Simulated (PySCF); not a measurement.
# Timings for C2H8GaNS: PBE, B3LYP and more

C2H8GaNS (SMILES C[NH][GaH][S]C) has 13 atoms, and is taken here as neutral and with spin multiplicity 1. An NMR calculation at the B3LYP/pcSseg-1 level (156 basis functions) needed 12 s in PySCF, on 1 thread of an Intel Xeon 6975P-C (Granite Rapids). Every run below took under a minute.

Neighbour distances include: Ga–S 2.20 Å, Ga–N 1.81 Å, C–S 1.83 Å, C–N 1.44 Å. NMR calculations, run with PySCF 2.14.0 (with in-house routines). Settings: pcSseg-1 (156 functions); density fitting. Hardware for each run: 1 thread of an Intel Xeon 6975P-C (Granite Rapids).
- B97-D: 17 s; mean C shielding 152.4 ppm, mean H shielding 28.49 ppm, HOMO–LUMO gap 4.20 eV
- PBE: 15 s; mean C shielding 153.9 ppm, mean H shielding 28.26 ppm, HOMO–LUMO gap 4.14 eV
- B3LYP: 12 s; mean C shielding 153.7 ppm, mean H shielding 28.57 ppm, HOMO–LUMO gap 5.65 eV
- BHandHLYP: 11 s; mean C shielding 160.2 ppm, mean H shielding 28.80 ppm, HOMO–LUMO gap 7.98 eV
- PBE0: 11 s; mean C shielding 159.8 ppm, mean H shielding 28.50 ppm, HOMO–LUMO gap 6.11 eV

At the same numerical settings on the same kind of machine, PBE0 took about 0.72 times as long as PBE. A ratio under one can come from fewer iterations or a quieter host.

Times are wall-clock times, each measured once on a shared host, where other jobs can slow it. The results hold for the settings shown, and need not be converged.
